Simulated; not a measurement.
# C8H18O: results and run times by method

C8H18O (SMILES CCC(C)OC(C)(C)C) has 27 atoms, and is taken here as neutral and with spin multiplicity 1. A run at the CCSD(T)/def2-TZVPP level (531 basis functions) took 62 s, on one NVIDIA H100 GPU and 4 threads of an AMD EPYC 7R13 (Zen 3). Every run below took under five minutes.

Neighbour distances: C–O 1.42 to 1.43 Å, C–C 1.52 to 1.53 Å, C–H 1.09 to 1.10 Å. Single points, computed with an electronic-structure code. Hardware for each run: one NVIDIA H100 GPU and 4 threads of an AMD EPYC 7R13 (Zen 3).

| Method | Basis | Energy (hartree) | Correlation energy (hartree) | HOMO–LUMO gap (eV) | Dipole (D) | Wall time | Notes |
| --- | --- | --- | --- | --- | --- | --- | --- |
| LDA | def2-TZVPP (531 functions) | −387.52961 | – | 5.81 | – | 3.5 s |  |
| BLYP-D4 | def2-TZVPP (531 functions) | −390.89935 | – | 5.78 | – | 4.2 s |  |
| B97M-V | def2-TZVPP (531 functions) | −391.06164 | – | 6.44 | – | 6.0 s |  |
| r²SCAN-D4 | def2-TZVPP (531 functions) | −390.83721 | – | 6.82 | 1.07 | 4.9 s | also forces |
| HSE06-D4 | def2-TZVPP (531 functions) | −390.58763 | – | 7.42 | – | 4.7 s |  |
| PBE0-D4 | def2-TZVPP (531 functions) | −390.61309 | – | 8.19 | – | 3.9 s |  |
| r²SCANh-D4 | def2-TZVPP (531 functions) | −390.82360 | – | 7.64 | – | 2.3 s |  |
| B2PLYP | def2-TZVPP (531 functions) | −390.70782 | – | – | – | 3.3 s | 9 frozen orbitals |
| MP2 | def2-QZVPP (1053 functions) | −390.21123 | −1.75922 | – | – | 13 s | 9 frozen orbitals |
| RPA@PBE | def2-TZVPP (531 functions) | −391.08926 | −2.74562 | – | – | 4.4 s | 9 frozen orbitals |
| CCSD(T) | def2-TZVPP (531 functions) | −390.24436 | −1.81052 | – | – | 62 s | 9 frozen orbitals |

No ratio to LDA/def2-TZVPP is drawn for the higher levels, because of different settings or a GPU on a shared host.

The CCSD(T)/def2-TZVPP run was launched with `dft run in.yaml --threads 4 --pin off --events-out ev --progress --plain --max-ram 41984MiB --backend cuda --devices 0, --max-vram 37GiB`.

Times are wall-clock times, each measured once on a host shared with other jobs, which makes it rough. Other jobs may have used the GPU too. The times of the program are those of a development build of December 2026. Unless noted, its times include a search for a lower state from other starts. The results hold for the settings shown, and need not be converged.
